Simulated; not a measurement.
# How long does r²SCAN take for C2H2ClFNa?

C2H2ClFNa (SMILES [F][Na]12<-[Cl][CH]1[CH]2) has 7 atoms, and is taken here as neutral and with spin multiplicity 2. A run at the r²SCAN-D4/def2-SVP level (85 basis functions) finished in 7.2 s, on 1 thread of an Arm Neoverse V2. Every run below took under ten seconds.

Neighbour distances include: Na–Cl 2.55 Å, C–Cl 1.73 Å, Na–F 1.80 Å, Na–C 2.47 to 2.83 Å. Single points, run with an electronic-structure code. Settings: unrestricted. Each one ran with 1 thread of an Arm Neoverse V2.
- r²SCAN-D4 (def2-SVP, 85 functions; no search from other starts): 7.2 s; energy −799.18301 hartree
- HF (STO-3G, 35 functions): 1.5 s; energy −788.31821 hartree

No cost ratio is given, since the runs differ in settings.

The r²SCAN-D4/def2-SVP run was launched with `dft run input.yaml --threads 1 --pin off --max-ram 2610MiB --events-out events.jsonl --progress --plain --runs-dir runs`.

Each time is the wall time of a single run on a shared host, where other jobs can slow it. The program was a development build of December 2026, and later builds may differ in speed. Unless noted, its times include a search for a lower state from other starts. Results belong to these settings; their convergence is not shown here.
